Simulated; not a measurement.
# Ga2H6O2: results and run times by method

Ga2H6O2 has 10 atoms, and is taken here as neutral and with spin multiplicity 1. A run at the r²SCAN-D4/def2-SVP level (122 basis functions) took 2.5 s, on 2 threads of an Arm Neoverse V1. Every run below took under ten seconds.

Neighbour distances: Ga–O 1.82 to 2.05 Å, Ga–H 1.55 to 1.57 Å, O–H 0.96 to 1.01 Å. No bond of normal length joins GaHO and GaH5O, which come within 1.65 Å. Single points, computed with an electronic-structure code. Each one ran with 2 threads of an Arm Neoverse V1.

| Method | Basis | Energy (hartree) | HOMO–LUMO gap (eV) | Wall time | Notes |
| --- | --- | --- | --- | --- | --- |
| r²SCAN-D4 | def2-SVP (122 functions) | −4003.08729 | 4.77 | 2.5 s | no search from other starts |
| HF | STO-3G (52 functions) | −3952.86786 | – | 1.7 s |  |

No cost ratio is given, since the runs differ in settings.

The r²SCAN-D4/def2-SVP run was launched with `dft run input.yaml --threads 2 --pin off --max-ram 5220MiB --events-out events.jsonl --progress --plain --runs-dir runs`.

Each time is the wall time of a single run on a shared host, where other jobs can slow it. The times of the program are those of a development build of December 2026. Unless noted, its times include a search for a lower state from other starts. The results hold for the settings shown, and need not be converged.
